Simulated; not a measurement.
# C12H20F6N2O4S2 at 2 levels of theory: results, times and hardware

C12H20F6N2O4S2 has 46 atoms, and is taken here with a charge of −1 and with spin multiplicity 2. A run at the PBE0-D4/def2-TZVP level (938 basis functions) finished in 9.1 s, on one NVIDIA H100 GPU and 2 threads of an AMD EPYC 7R13 (Zen 3), building on an earlier run. Every run below took under ten seconds.

Neighbour distances include: S–O 1.50 to 1.54 Å, N–S 1.59 to 1.79 Å, C–S 1.91 Å, C–F 1.35 to 1.41 Å. No bond of normal length joins C9H20N and C3F6NO4S2, which come within 1.91 Å. Single points, computed with an electronic-structure code. Settings: def2-TZVP (938 functions); unrestricted; no search from other starts; density fitting; started from an earlier run. Each run used one NVIDIA H100 GPU and 2 threads of an AMD EPYC 7R13 (Zen 3).
- PBE-D4: 9.1 s; energy −2273.85680 hartree
- PBE0-D4: 9.1 s; energy −2273.92646 hartree

No cost ratio is given, because of a start from an earlier run.

The PBE0-D4 run was launched with `dft run in.yaml --threads 2 --pin off --events-out ev --progress --plain --max-ram 22528MiB --backend cuda --devices 0, --max-vram 18GiB`.

Each time is the wall time of a single run on a shared host, where other jobs can slow it. Other jobs may have used the GPU too. The times of the program are those of a development build of December 2026. Results belong to these settings; their convergence is not shown here.
